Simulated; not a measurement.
What BLYP and CCSD(T) cost for C2H4BIn

C2H4BIn has 8 atoms, and is taken here as neutral and with spin multiplicity 1. A run at the CCSD(T)/def2-TZVPP level (199 basis functions) finished in 2.1 min, on 2 threads of an Arm Neoverse V1. Every run below took under five minutes.

Neighbour distances include: In–C 2.51 to 2.69 Å, C–C 1.22 Å, B–C 1.56 Å, In–H 2.12 Å. Single points, run with an electronic-structure code. Settings: core potential. Each run used 2 threads of an Arm Neoverse V1.

Method     Basis                       Energy (hartree)  Correlation energy (hartree)  HOMO–LUMO gap (eV)  Dipole (D)  Wall time  Notes
BLYP-D4    def2-TZVPP (199 functions)  −293.53075        –                             3.73                –           3.7 s
revPBE-D4  def2-TZVPP (199 functions)  −293.64537        –                             3.89                –           3.2 s
B97M-V     def2-TZVPP (199 functions)  −293.61652        –                             4.08                –           15 s
r²SCAN-D4  def2-TZVPP (199 functions)  −293.60440        –                             4.29                4.29        8.0 s      also forces
BHLYP-D4   def2-TZVPP (199 functions)  −293.46439        –                             7.04                –           5.5 s
HSE06-D4   def2-TZVPP (199 functions)  −293.45891        –                             4.90                –           5.5 s
PBE0-D4    def2-TZVPP (199 functions)  −293.46700        –                             5.65                –           4.7 s
PBE-QIDH   def2-TZVPP (199 functions)  −293.23454        –                             –                   –           9.0 s      7 frozen orbitals
MP2        def2-QZVPP (373 functions)  −292.87803        −0.92561                      –                   –           35 s       7 frozen orbitals
RPA@PBE    def2-TZVPP (199 functions)  −293.01025        −1.11031                      –                   –           9.5 s      7 frozen orbitals
CCSD(T)    def2-TZVPP (199 functions)  −292.70468        −0.75784                      –                   –           2.1 min    7 frozen orbitals

With matching settings and hardware, PBE-QIDH/def2-TZVPP took about 2.4 times as long as BLYP-D4/def2-TZVPP, RPA@PBE/def2-TZVPP about 2.6 times and CCSD(T)/def2-TZVPP about 33 times. No ratio to BLYP-D4/def2-TZVPP is drawn for r²SCAN-D4/def2-TZVPP or MP2/def2-QZVPP, since the runs differ in settings.

The CCSD(T)/def2-TZVPP run was launched with:
    dft run in.yaml --threads 2 --pin off --events-out ev --progress --plain --max-ram 4352MiB

Each time is the wall time of a single run on a host shared with other jobs, which makes it rough. The times of the program are those of a development build of December 2026. Unless noted, its times include a search for a lower state from other starts. Results belong to these settings; their convergence is not shown here.
